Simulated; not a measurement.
# C3HOSe at 2 levels of theory: results, times and hardware

C3HOSe has 6 atoms, and is taken here as neutral and with spin multiplicity 2. A run at the r²SCAN-D4/def2-SVP level (93 basis functions) finished in 6.0 s, on 2 threads of an Intel Xeon at 2.5 GHz (Skylake/Cascade Lake).

Neighbour distances: C–O 1.15 Å, C–C 1.26 to 1.30 Å, Se–H 1.44 Å. No bond of normal length joins C3O and HSe, which come within 2.80 Å. Single points, run with an electronic-structure code. Settings: unrestricted. Each one ran with 2 threads of an Intel Xeon at 2.5 GHz (Skylake/Cascade Lake).

| Method | Basis | Energy (hartree) | Wall time | Notes |
| --- | --- | --- | --- | --- |
| r²SCAN-D4 | def2-SVP (93 functions) | −2590.95660 | 6.0 s | no search from other starts |
| HF | STO-3G (39 functions) | −2559.94633 | 11 s |  |

No cost ratio is given, since the runs differ in settings.

The r²SCAN-D4/def2-SVP run was launched with `dft run input.yaml --threads 2 --pin off --max-ram 4350MiB --events-out events.jsonl --progress --plain --runs-dir runs`.

Each time is the wall time of a single run on a host shared with other jobs, which makes it rough. The program was a development build of December 2026, and later builds may differ in speed. Unless noted, its times include a search for a lower state from other starts. Results belong to these settings; their convergence is not shown here.
